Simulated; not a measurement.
Timings for C5H8OS: r²SCAN, CCSD(T) and more

C5H8OS (SMILES CCC(=S)C1CO1) has 15 atoms, and is taken here as neutral and with spin multiplicity 1. A run at the CCSD(T)/def2-SVP level (142 basis functions) finished in 2.5 min, on 2 threads of an AMD EPYC (Zen 3). Every run below took under five minutes.

Neighbour distances: C–S 1.63 Å, C–O 1.40 to 1.41 Å, C–C 1.48 to 1.53 Å, C–H 1.10 Å. Single points, computed with an electronic-structure code. Hardware for each run: 2 threads of an AMD EPYC (Zen 3).

Method   Basis                       Energy (hartree)  Correlation energy (hartree)  Wall time  Notes
MP2      def2-TZVPP (340 functions)  −667.67942        −1.24168                      67 s       11 frozen orbitals
CCSD(T)  def2-SVP (142 functions)    −667.09632        −1.10148                      2.5 min    11 frozen orbitals

No cost ratio is given, since the runs differ in settings.

Another geometry was used too. Neighbour distances: C–S 1.63 Å, C–O 1.39 to 1.40 Å, C–C 1.48 to 1.53 Å, C–H 1.08 to 1.09 Å. Single point, computed with an electronic-structure code. Settings: def2-SVP (142 functions); no search from other starts. r²SCAN-D4 took 15 s on 2 threads of an AMD EPYC (Zen 3). Result: energy −668.19311 hartree, HOMO–LUMO gap 2.45 eV.

The CCSD(T)/def2-SVP run was launched with:
    dft run input.yaml --threads 2 --pin off --max-ram 5220MiB --events-out events.jsonl --progress --plain --runs-dir runs

Each time is the wall time of a single run on a shared host, where other jobs can slow it. The times of the program are those of a development build of December 2026. Unless noted, its times include a search for a lower state from other starts. The results hold for the settings shown, and need not be converged.
